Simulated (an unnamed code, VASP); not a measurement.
# Timings for Pd4B: PBE and r²SCAN

The system is a crystal of composition Pd4B. A relaxation of cell and atoms at the r²SCAN level (5 atoms, 9×6×5 k mesh) finished in 4.3 min in the unnamed code, on 2 threads of an Arm Neoverse V1.

Starting cell: 5 atoms, space group Pmm2, edges of 2.892, 4.365 and 5.856 Å, angles of 90°, 14.79 Å³ per atom. Relaxations of cell and atoms, run with the unnamed code. Settings: no spin polarisation.
- PBE (plane waves to 420 eV with PAW; 14×8×6 mesh): 4.9 min on 1 thread of an Arm Neoverse V2; relaxed volume 14.67 Å³/atom, no gap
- r²SCAN (plane waves to 500 eV with PAW; 9×6×5 mesh): 4.3 min on 2 threads of an Arm Neoverse V1; relaxed volume 14.35 Å³/atom, no gap

No ratio is drawn from the two times, since the runs differ in hardware and settings.

The cell is the same as at the start above. Single points with forces, stress and bands on a path, run with VASP 6.6.1. Settings: plane waves to 520 eV with PAW (B, Pd); a 7×5×4 k mesh; no spin polarisation. Each one ran with 1 MPI rank on an Intel Xeon Platinum 8488C (Sapphire Rapids).
- PBE: no gap, pressure −1.2 GPa, largest force 0.195 eV/Å
- r²SCAN: no gap, pressure −4.0 GPa, largest force 0.242 eV/Å

The r²SCAN (unnamed code) run was launched with `dft run input.yaml --threads 2 --pin off --max-ram 5632MiB --backend cpu --events-out ev --progress --plain --runs-dir out`.

Times are wall-clock times, each measured once on a host shared with other jobs, which makes it rough. The times of the unnamed code are those of a development build of December 2026. The results hold for the settings shown, and need not be converged.
